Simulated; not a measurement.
# GaSiH3F: results and run times by method

GaSiH3F has 6 atoms, and is taken here with a charge of −1 and with spin multiplicity 1. A run at the CCSD(T)/def2-SVPD level (109 basis functions) finished in 5.1 s, on 2 threads of an Intel Xeon 6975P-C (Granite Rapids). Every run below took under ten seconds.

Neighbour distances: Ga–Si 2.70 Å, Ga–F 1.88 Å, Si–H 1.52 to 1.53 Å. Single points, run with an electronic-structure code. Each run used 2 threads of an Intel Xeon 6975P-C (Granite Rapids).
- PBE0 (def2-TZVPD, 164 functions; also forces): 1.9 s; energy −2315.65155 hartree, HOMO–LUMO gap 3.50 eV
- MP2 (def2-TZVPPD, 193 functions; 15 frozen orbitals): 2.5 s; energy −2314.09230 hartree, correlation energy −0.61780 hartree
- CCSD(T) (def2-SVPD, 109 functions; 15 frozen orbitals): 5.1 s; energy −2313.57784 hartree, correlation energy −0.57056 hartree

No ratio to PBE0/def2-TZVPD is drawn for MP2/def2-TZVPPD or CCSD(T)/def2-SVPD, since the runs differ in settings.

Another geometry was used too. Neighbour distances: Ga–Si 2.60 Å, Ga–F 1.94 Å, Si–H 1.51 to 1.54 Å. Single point, run with an electronic-structure code. Settings: def2-SVPD (109 functions); no search from other starts. r²SCAN-D4 took 0.86 s on 2 threads of an Intel Xeon 6975P-C (Granite Rapids). Result: energy −2315.58087 hartree, HOMO–LUMO gap 2.68 eV.

The CCSD(T)/def2-SVPD run was launched with `dft run input.yaml --threads 2 --pin off --max-ram 4350MiB --events-out events.jsonl --progress --plain --runs-dir runs`.

Times are wall-clock times, each measured once on a host shared with other jobs, which makes it rough. The program was a development build of December 2026, and later builds may differ in speed. Unless noted, its times include a search for a lower state from other starts. Results belong to these settings; their convergence is not shown here.
